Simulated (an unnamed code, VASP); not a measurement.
# Timings for FeSi32: PBE and HSE06

The system is a supercell of composition FeSi32 with a charge of +1 per cell. A run at the HSE06 level (33 atoms, 1×1×1 k mesh) finished in 8.2 min in VASP, on one NVIDIA H100 GPU and 1 MPI rank on an AMD EPYC 7R13 (Zen 3).

Cell: 33 atoms, edges of 9.474 Å, angles of 109.5°, 19.84 Å³ per atom. Single point with forces, stress and populations, computed with VASP 6.6.1. Settings: plane waves to 520 eV with PAW (Fe, Si); a 1×1×1 k mesh; spin-polarised; total moment held. HSE06 (PRECFOCK = Fast) took 8.2 min on one NVIDIA H100 GPU and 1 MPI rank on an AMD EPYC 7R13 (Zen 3). Result: largest force 0.320 eV/Å, net moment 3.00 μB.

The time of HSE06 includes a first step with PBE, which took 75 s.

Starting cell: 33 atoms, edges of 9.474 Å, angles of 109.5°, 19.84 Å³ per atom. Its atoms' positions may differ from those above. Relaxation of the atoms, computed with the unnamed code. Settings: plane waves to 420 eV with PAW (an earlier set); a 1×1×1 shifted k mesh; no spin polarisation; PBE. Result: no gap.

Each step of the HSE06 run was launched with `mpirun -np 1 vasp_gam > vasp.out`.

Times are wall-clock times, each measured once on a host shared with other jobs, which makes it rough. Other jobs may have used the GPU too. The unnamed code was a development build of December 2026. The 1×1×1 mesh is coarse, and a denser one would cost more. The results hold for the settings shown, and need not be converged.
